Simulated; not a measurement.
# How long does PBE0 take for C12H16Zr?

C12H16Zr has 29 atoms, and is taken here with a charge of −1 and with spin multiplicity 2. A run at the PBE0-D4/def2-SVP level (279 basis functions) finished in 48 s, on 4 threads of an Arm Neoverse V2. Every run below took under a minute.

Neighbour distances: Zr–C 2.27 to 2.56 Å, C–C 1.42 to 1.43 Å, C–H 1.09 to 1.11 Å. Single points, run with an electronic-structure code. Settings: def2-SVP (279 functions); unrestricted; no search from other starts; core potential. Hardware for each run: 4 threads of an Arm Neoverse V2.
- PBE-D4 (started from an earlier run): 16 s; energy −513.08227 hartree
- PBE0-D4: 48 s; energy −513.12408 hartree
- r²SCANh-D4 (started from an earlier run): 55 s; energy −513.38529 hartree

No ratio to PBE-D4 is drawn for PBE0-D4 or r²SCANh-D4, because of different settings or a start from an earlier run. The highest filled level lies above zero in at least one run, where the extra charge is then held only by the finite basis.

The PBE0-D4 run was launched with `dft run in.yaml --threads 4 --pin off --events-out ev --progress --plain --max-ram 6963MiB`.

Each time is the wall time of a single run on a shared host, where other jobs can slow it. The times of the program are those of a development build of December 2026. Results belong to these settings; their convergence is not shown here.
